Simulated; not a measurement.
# How long does r²SCAN take for C4H5B2F?

C4H5B2F (SMILES BC1=C(F)BC=C1) has 12 atoms, and is taken here as neutral and with spin multiplicity 1. A run at the r²SCAN-D4/def2-SVP level (123 basis functions) finished in 1.4 s, on 2 threads of an Intel Xeon 6975P-C (Granite Rapids).

Neighbour distances include: C–F 1.34 Å, C–C 1.34 to 1.50 Å, B–C 1.54 to 1.59 Å, C–H 1.08 Å. Single points, run with an electronic-structure code. Hardware for each run: 2 threads of an Intel Xeon 6975P-C (Granite Rapids).

| Method | Basis | Energy (hartree) | HOMO–LUMO gap (eV) | Wall time | Notes |
| --- | --- | --- | --- | --- | --- |
| r²SCAN-D4 | def2-SVP (123 functions) | −304.48228 | 1.61 | 1.4 s | no search from other starts |
| HF | STO-3G (40 functions) | −299.23560 | – | 0.20 s |  |

No ratio is drawn from the two times, since the runs differ in settings.

The r²SCAN-D4/def2-SVP run was launched with `dft run input.yaml --threads 2 --pin off --max-ram 5220MiB --events-out events.jsonl --progress --plain --runs-dir runs`.

Each time is the wall time of a single run on a host shared with other jobs, which makes it rough. The program was a development build of December 2026, and later builds may differ in speed. Unless noted, its times include a search for a lower state from other starts. Results belong to these settings; their convergence is not shown here.
